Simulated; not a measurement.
# The cost of calculations on CuGa15N16H

The system is a supercell of composition CuGa15N16H with a charge of −1 per cell. A run at the HSE06 level (33 atoms, 1×1×1 shifted k mesh) needed 51 s, on 8 threads of an Arm Neoverse V1, building on an earlier run. Every run below took under a minute.

Cell: 33 atoms, edges of 6.437, 6.437 and 10.487 Å, angles of 90°, 90° and 120°, 11.40 Å³ per atom. Single points with forces, run with an electronic-structure code. Settings: a 1×1×1 shifted k mesh; no spin polarisation. Hardware for each run: 8 threads of an Arm Neoverse V1.

| Method | Basis | Gap (eV) | Largest force (eV/Å) | Wall time | Notes |
| --- | --- | --- | --- | --- | --- |
| PBE | PAW (an earlier set), 550 eV | 2.17 | 0.020 | 6.3 s |  |
| r²SCAN | PAW (an earlier set), 500 eV | 2.44 | 0.380 | 8.2 s |  |
| HSE06 | PAW (an earlier set), 420 eV | 3.83 | 0.425 | 51 s | started from an earlier run; also populations and analysis of states |

No ratio to PBE is drawn for r²SCAN or HSE06, since the runs differ in settings. At one k point in this cell, the results of HSE06 may be off.

The HSE06 run was launched with `dft run input.yaml --threads 8 --pin off --max-ram 19783MiB --backend cpu --events-out ev --progress --plain --runs-dir out`.

Times are wall-clock times, each measured once on a host shared with other jobs, which makes it rough. The times of the program are those of a development build of December 2026. Gaps lie between the cell's highest filled and lowest empty level on the k mesh. The 1×1×1 mesh is coarse, and a denser one would cost more. The results hold for the settings shown, and need not be converged.
